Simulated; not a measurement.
# C3H7NaO2 at 4 levels of theory: results, times and hardware

C3H7NaO2 has 13 atoms, and is taken here as neutral and with spin multiplicity 1. A run at the CCSD(T)/def2-SVP level (120 basis functions) needed 21 s, on 2 threads of an Intel Xeon Platinum 8488C (Sapphire Rapids).

Neighbour distances include: Na–O 2.08 to 2.15 Å, Na–C 2.63 Å, C–O 1.31 to 1.60 Å, C–C 1.54 Å. Single points, run with an electronic-structure code. Each one ran with 2 threads of an Intel Xeon Platinum 8488C (Sapphire Rapids).
- PBE0 (def2-SVPD, 180 functions; also forces): 5.4 s; energy −430.67549 hartree, HOMO–LUMO gap 4.51 eV, dipole 5.56 D
- MP2 (def2-TZVPP, 285 functions; 6 frozen orbitals): 7.8 s; energy −430.58503 hartree, correlation energy −1.18673 hartree
- CCSD(T) (def2-SVP, 120 functions; 6 frozen orbitals): 21 s; energy −429.91433 hartree, correlation energy −0.88504 hartree

No ratio to PBE0/def2-SVPD is drawn for MP2/def2-TZVPP or CCSD(T)/def2-SVP, since the runs differ in settings.

Another geometry was used too. Neighbour distances include: Na–O 1.87 to 2.04 Å, Na–C 2.40 Å, C–O 1.30 to 1.54 Å, C–C 1.54 Å. Single point, computed with an electronic-structure code. Settings: def2-SVP (120 functions); no search from other starts. r²SCAN-D4 took 1.9 s on 2 threads of an Intel Xeon Platinum 8488C (Sapphire Rapids). Result: energy −430.86940 hartree.

The CCSD(T)/def2-SVP run was launched with `dft run input.yaml --threads 2 --pin off --max-ram 4350MiB --events-out events.jsonl --progress --plain --runs-dir runs`.

Each time is the wall time of a single run on a shared host, where other jobs can slow it. The program was a development build of December 2026, and later builds may differ in speed. Unless noted, its times include a search for a lower state from other starts. The results hold for the settings shown, and need not be converged.
